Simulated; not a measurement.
# How long does CCSDT(Q) take for TiNCl?

TiNCl has 3 atoms, and is taken here as neutral and with spin multiplicity 1. A run at the CCSDT(Q)/def2-TZVPP level (137 basis functions) took 56 s, on one NVIDIA H100 GPU and 2 threads of an AMD EPYC 7R13 (Zen 3).

Neighbour distances: Ti–Cl 2.27 Å, Ti–N 1.54 Å. Single points, computed with an electronic-structure code.

| Method | Basis | Energy (hartree) | Correlation energy (hartree) | Dipole (D) | Wall time | Hardware | Notes |
| --- | --- | --- | --- | --- | --- | --- | --- |
| LDA | def2-TZVPP (137 functions) | −1360.51925 | – | – | 4.1 s | 1 × NVIDIA H100 + 2 threads, AMD EPYC 7R13 (Zen 3) | unrestricted |
| PBE | def2-TZVPP (137 functions) | −1364.00737 | – | – | 1.8 s | 1 × NVIDIA H100 + 2 threads, AMD EPYC 7R13 (Zen 3) | unrestricted |
| r²SCAN | def2-TZVPP (137 functions) | −1364.37598 | – | 5.89 | 2.9 s | 1 × NVIDIA H100 + 2 threads, AMD EPYC 7R13 (Zen 3) | unrestricted; also forces |
| HF | def2-TZVPP (137 functions) | −1362.37008 | – | – | 66 s | 1 thread, AMD EPYC 7R13 (Zen 3) | unrestricted |
| B3LYP | def2-TZVPP (137 functions) | −1364.49009 | – | – | 2.6 s | 1 × NVIDIA H100 + 2 threads, AMD EPYC 7R13 (Zen 3) | unrestricted |
| PBE0 | def2-TZVPP (137 functions) | −1364.04057 | – | 5.94 | 3.0 s | 1 × NVIDIA H100 + 2 threads, AMD EPYC 7R13 (Zen 3) | unrestricted; also forces |
| ωB97M-V | def2-TZVPP (137 functions) | −1364.36161 | – | 6.01 | 3.6 s | 1 × NVIDIA H100 + 2 threads, AMD EPYC 7R13 (Zen 3) | unrestricted; also forces |
| B2PLYP | def2-TZVPP (137 functions) | −1364.06262 | – | – | 5.5 s | 1 × NVIDIA H100 + 2 threads, AMD EPYC 7R13 (Zen 3) | 15 frozen orbitals; unrestricted |
| MP2 | cc-pVDZ (75 functions) | −1363.03175 | −0.67384 | – | 3.1 s | 1 thread, Arm Neoverse V1 | 11 frozen orbitals |
| RPA@PBE | def2-TZVPP (137 functions) | −1363.16644 | −0.86397 | – | 6.5 s | 1 × NVIDIA H100 + 2 threads, AMD EPYC 7R13 (Zen 3) | 15 frozen orbitals; unrestricted |
| SC-NEVPT2(8,8) | def2-SVP (63 functions) | −1362.46323 | – | – | 11 s | 1 thread, Arm Neoverse V1 | frozen core |
| BCCD | def2-SVP (63 functions) | −1362.46623 | −0.44333 | – | 4.1 s | 1 thread, Arm Neoverse V1 | 15 frozen orbitals |
| CCSDT(Q) | def2-TZVPP (137 functions) | −1362.96504 | −0.60096 | – | 56 s | 1 × NVIDIA H100 + 2 threads, AMD EPYC 7R13 (Zen 3) | 15 frozen orbitals |

On like hardware and at like settings, BCCD/def2-SVP took about 0.39 times as long as SC-NEVPT2(8,8)/def2-SVP. A ratio under one can come from fewer iterations or a quieter host. No ratio to SC-NEVPT2(8,8)/def2-SVP is drawn for CCSDT(Q)/def2-TZVPP, since the runs differ in hardware and settings. ⟨S²⟩ of the unrestricted determinant reaches 0.74, against 0.00 for a pure spin state.

The CCSDT(Q)/def2-TZVPP run was launched with `dft run in.yaml --threads 2 --pin off --events-out ev --progress --plain --max-ram 24576MiB --backend cuda --devices 0, --max-vram 18GiB`.

Times are wall-clock times, each measured once on a host shared with other jobs, which makes it rough. Other jobs may have used the GPU too. The program was a development build of December 2026, and later builds may differ in speed. Unless noted, its times include a search for a lower state from other starts. The results hold for the settings shown, and need not be converged.
